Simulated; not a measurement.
# How long does CCSDT(Q) take for GePO?

GePO has 3 atoms, and is taken here as neutral and with spin multiplicity 2. A run at the CCSDT(Q)/cc-pVTZ level (107 basis functions) took 78 s, on one NVIDIA H100 GPU and 2 threads of an AMD EPYC 7R13 (Zen 3). Every run below took under five minutes.

Neighbour distances: Ge–O 1.78 Å, P–O 1.60 Å. Single points, computed with an electronic-structure code. Settings: cc-pVTZ (107 functions); unrestricted.

| Method | Energy (hartree) | Correlation energy (hartree) | Wall time | Hardware | Notes |
| --- | --- | --- | --- | --- | --- |
| LDA | −2488.66627 | – | 19 s | 1 × NVIDIA H100 + 2 threads, AMD EPYC 7R13 (Zen 3) |  |
| PBE | −2493.06331 | – | 8.0 s | 1 × NVIDIA H100 + 2 threads, AMD EPYC 7R13 (Zen 3) |  |
| r²SCAN | −2493.53327 | – | 8.0 s | 1 × NVIDIA H100 + 2 threads, AMD EPYC 7R13 (Zen 3) |  |
| HF | −2491.03683 | – | 15 s | 1 thread, AMD EPYC 7R13 (Zen 3) |  |
| B3LYP | −2493.67089 | – | 6.0 s | 1 × NVIDIA H100 + 2 threads, AMD EPYC 7R13 (Zen 3) |  |
| PBE0 | −2493.13140 | – | 6.0 s | 1 × NVIDIA H100 + 2 threads, AMD EPYC 7R13 (Zen 3) |  |
| ωB97M-V | −2493.45201 | – | 11 s | 1 × NVIDIA H100 + 2 threads, AMD EPYC 7R13 (Zen 3) |  |
| B2PLYP | −2493.02671 | – | 12 s | 1 × NVIDIA H100 + 2 threads, AMD EPYC 7R13 (Zen 3) | 20 frozen orbitals |
| RPA@PBE | −2491.67545 | −0.73215 | 15 s | 1 × NVIDIA H100 + 2 threads, AMD EPYC 7R13 (Zen 3) | 20 frozen orbitals |
| CCSD(T) | −2491.48347 | −0.44664 | 29 s | 1 × NVIDIA H100 + 2 threads, AMD EPYC 7R13 (Zen 3) | 20 frozen orbitals |
| CCSDT(Q) | −2491.48842 | −0.45159 | 78 s | 1 × NVIDIA H100 + 2 threads, AMD EPYC 7R13 (Zen 3) | 20 frozen orbitals |

No ratio to PBE is drawn for the higher levels, because of searches for a lower state. ⟨S²⟩ of the unrestricted determinant reaches 1.76, against 0.75 for a pure spin state. CCSDT(Q) lies 4.95 millihartree below CCSD(T). The T1 diagnostic reaches 0.050, so coupled cluster is less dependable here than usual.

Another geometry was used too. Neighbour distances: Ge–O 1.79 Å, P–O 1.64 Å. The geometry need not be a minimum. Single points, computed with an electronic-structure code. Each run used 1 thread of an Arm Neoverse V1.

| Method | Basis | Energy (hartree) | Correlation energy (hartree) | Wall time | Notes |
| --- | --- | --- | --- | --- | --- |
| PBE | cc-pVDZ (59 functions) | −2492.95244 | – | 47 s | unrestricted |
| MP2 | STO-3G (32 functions) | −2462.51517 | −0.08890 | 7.0 s | no frozen orbitals; unrestricted |
| SC-NEVPT2(9,6) | cc-pVDZ (59 functions) | −2491.22961 | – | 1.7 min | frozen core; restricted open-shell; also forces |

No ratio to PBE/cc-pVDZ is drawn for MP2/STO-3G or SC-NEVPT2(9,6)/cc-pVDZ, since the runs differ in settings. ⟨S²⟩ of the unrestricted determinant reaches 1.70, against 0.75 for a pure spin state.

The CCSDT(Q)/cc-pVTZ run was launched with `dft run in.yaml --threads 2 --pin off --events-out ev --progress --plain --max-ram 24576MiB --backend cuda --devices 0, --max-vram 18GiB`.

Each time is the wall time of a single run on a host shared with other jobs, which makes it rough. Other jobs may have used the GPU too. The program was a development build of December 2026, and later builds may differ in speed. Unless noted, its times include a search for a lower state from other starts. The results hold for the settings shown, and need not be converged.
